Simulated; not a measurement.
# Si62Bi at 2 levels of theory: results, times and hardware

The system is a supercell of composition Si62Bi with a charge of +1 per cell. A run at the HSE06 level (63 atoms, 1×1×1 shifted k mesh) finished in 22 s, on one NVIDIA H100 GPU and 4 threads of an AMD EPYC 7R13 (Zen 3). Every run below took under a minute.

Cell: 63 atoms, edges of 10.866 Å, angles of 90°, 20.36 Å³ per atom. Single point with forces, populations and analysis of states, run with an electronic-structure code. Settings: plane waves to 420 eV with PAW; a 1×1×1 shifted k mesh; no spin polarisation; symmetry off. HSE06 took 22 s on one NVIDIA H100 GPU and 4 threads of an AMD EPYC 7R13 (Zen 3). Result: largest force 0.215 eV/Å.

At one k point in this cell, the results of HSE06 may be off.

Starting cell: 63 atoms, edges of 10.866 Å, angles of 90°, 20.36 Å³ per atom. Its atoms' positions may differ from those above. Relaxation of the atoms, computed with an electronic-structure code. Further output: populations and fields on a grid. Settings: plane waves to 420 eV with PAW; a 1×1×1 shifted k mesh; no spin polarisation; symmetry off. PBEsol took 7.4 s on one NVIDIA H100 GPU and 4 threads of an AMD EPYC 7R13 (Zen 3). Result: gap 0.72 eV.

The HSE06 run was launched with `dft run in.yaml --threads 4 --pin off --max-ram 42750MiB --runs-dir r --events-out ev --progress --plain --backend cuda --devices 0, --max-vram 37GiB`.

Times are wall-clock times, each measured once on a shared host, where other jobs can slow it. Other jobs may have used the GPU too. The program was a development build of December 2026, and later builds may differ in speed. Gaps lie between the cell's highest filled and lowest empty level on the k mesh. The results hold for the settings shown, and need not be converged.
